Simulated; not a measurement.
# GaSiH4O4Cl3: results and run times by method

GaSiH4O4Cl3 has 13 atoms, and is taken here as neutral and with spin multiplicity 1. A run at the CCSD(T)/def2-TZVP level (311 basis functions) finished in 5.0 min, on 8 threads of an Intel Xeon 6975P-C (Granite Rapids). Every run below took under ten minutes.

Neighbour distances include: Ga–Cl 2.14 to 2.54 Å, Ga–Si 2.86 Å, Ga–O 1.92 to 2.31 Å, Si–O 1.63 to 1.68 Å. The geometry comes from a search for a transition state. Single points, computed with an electronic-structure code. Each run used 8 threads of an Intel Xeon 6975P-C (Granite Rapids).

| Method | Basis | Energy (hartree) | Dipole (D) | Wall time | Notes |
| --- | --- | --- | --- | --- | --- |
| LDA | def2-TZVPP | −3888.06240 | 4.94 | 2.0 s | also forces |
| PBE-D4 | def2-TZVPP | −3897.52147 | 4.91 | 2.4 s | also forces |
| B97M-V | def2-TZVPP | −3897.93679 | 4.95 | 7.0 s | also forces |
| r²SCAN-D4 | def2-TZVPP | −3898.57475 | 5.03 | 4.2 s | also forces |
| B3LYP-D4 | def2-TZVPP | −3898.96192 | 4.93 | 7.0 s | also forces |
| PBE0-D4 | def2-TZVPP | −3897.69678 | 4.97 | 6.9 s | also forces |
| ωB97M-V | def2-TZVPP | −3898.56792 | 4.96 | 12 s | also forces |
| B2PLYP | def2-TZVPP | −3897.77268 | – | 7.9 s |  |
| MP2 | def2-TZVPP | −3894.92121 | – | 5.6 s |  |
| CCSD(T) | def2-TZVP (311 functions) | −3895.01164 | – | 5.0 min |  |

On like hardware and at like settings, r²SCAN-D4/def2-TZVPP took about 1.8 times as long as PBE-D4/def2-TZVPP, and ωB97M-V/def2-TZVPP about 4.9 times. No ratio to PBE-D4/def2-TZVPP is drawn for B2PLYP/def2-TZVPP, MP2/def2-TZVPP or CCSD(T)/def2-TZVP, since the runs differ in settings.

The CCSD(T)/def2-TZVP run was launched with `dft run input.yaml --threads 8 --pin off --max-ram 18432MiB --backend cpu --events-out ev --progress --plain --runs-dir out`.

Times are wall-clock times, each measured once on a host shared with other jobs, which makes it rough. The times of the program are those of a development build of December 2026. Unless noted, its times include a search for a lower state from other starts. Results belong to these settings; their convergence is not shown here.
